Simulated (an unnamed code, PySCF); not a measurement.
C4H9OP at 5 levels of theory: results, times and hardware

C4H9OP (SMILES C=C[PH](=O)CC) has 15 atoms, and is taken here as neutral and with spin multiplicity 1. A run at the CCSD(T)/def2-SVP level (133 basis functions) finished in 17 s in the unnamed code, on 4 threads of an Arm Neoverse V1.

Neighbour distances include: P–O 1.46 Å, C–P 1.81 to 1.84 Å, C–C 1.32 to 1.52 Å, P–H 1.40 Å. TDDFT calculations with polarisability, computed with PySCF 2.14.0 (with in-house routines). Settings: def2-SVPD (199 functions); density fitting.

Method  Lowest singlet excitation (eV)  HOMO–LUMO gap (eV)  Notes
LDA     4.62                            4.53                3 singlets; also fields on a grid
PBE0    5.82                            7.03                6 singlets and 2 triplets

Another geometry was used too. Neighbour distances include: P–O 1.50 Å, C–P 1.82 to 1.84 Å, C–C 1.34 to 1.53 Å, P–H 1.43 Å. Single points, computed with the unnamed code. Each run used 4 threads of an Arm Neoverse V1.

Method   Basis                       Energy (hartree)  Correlation energy (hartree)  Wall time  Notes
MP2      def2-TZVPP (323 functions)  −573.49785        −1.07120                      6.9 s      10 frozen orbitals
CCSD(T)  def2-SVP (133 functions)    −572.97553        −0.95633                      17 s       10 frozen orbitals

No cost ratio is given, since the runs differ in settings.

Neighbour distances include: P–O 1.46 Å, C–P 1.81 to 1.84 Å, C–C 1.32 to 1.52 Å, P–H 1.40 Å. Single point, run with the unnamed code. Settings: def2-SVP (133 functions); no search from other starts. r²SCAN-D4 took 1.7 s on 4 threads of an Arm Neoverse V1. Result: energy −573.96260 hartree.

The CCSD(T)/def2-SVP run was launched with:
    dft run input.yaml --threads 4 --pin off --max-ram 7830MiB --events-out events.jsonl --progress --plain --runs-dir runs

Each time is the wall time of a single run on a shared host, where other jobs can slow it. The times of the unnamed code are those of a development build of December 2026. Unless noted, its times include a search for a lower state from other starts. Results belong to these settings; their convergence is not shown here.
